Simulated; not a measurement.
# The cost of calculations on CH4BSi

CH4BSi (SMILES [CH-]=B[SiH3]) has 7 atoms, and is taken here with a charge of −1 and with spin multiplicity 1. A run at the CCSD(T)/def2-TZVPPD level (190 basis functions) needed 23 s, on 2 threads of an Arm Neoverse V2. Every run below took under a minute.

Neighbour distances: B–Si 1.93 Å, B–C 1.32 Å, Si–H 1.51 Å, C–H 1.07 Å. Single points, run with an electronic-structure code. Settings: def2-TZVPPD (190 functions). Each one ran with 2 threads of an Arm Neoverse V2.
- PBE-D4: 1.5 s; energy −354.58983 hartree
- r²SCAN-D4: 2.9 s; energy −354.76421 hartree
- B3LYP-D4: 2.2 s; energy −354.87755 hartree
- PBE0-D4: 1.9 s; energy −354.62429 hartree, HOMO–LUMO gap 4.18 eV
- ωB97M-V: 6.5 s; energy −354.77149 hartree
- CCSD(T) (7 frozen orbitals): 23 s; energy −354.22970 hartree, correlation energy −0.46574 hartree

On like hardware and at like settings, r²SCAN-D4 took about 1.9 times as long as PBE-D4, ωB97M-V about 4.3 times and CCSD(T) about 15 times.

The CCSD(T) run was launched with `dft run in.yaml --threads 2 --pin off --events-out ev --progress --plain --max-ram 4352MiB`.

Times are wall-clock times, each measured once on a shared host, where other jobs can slow it. The program was a development build of December 2026, and later builds may differ in speed. Unless noted, its times include a search for a lower state from other starts. Results belong to these settings; their convergence is not shown here.
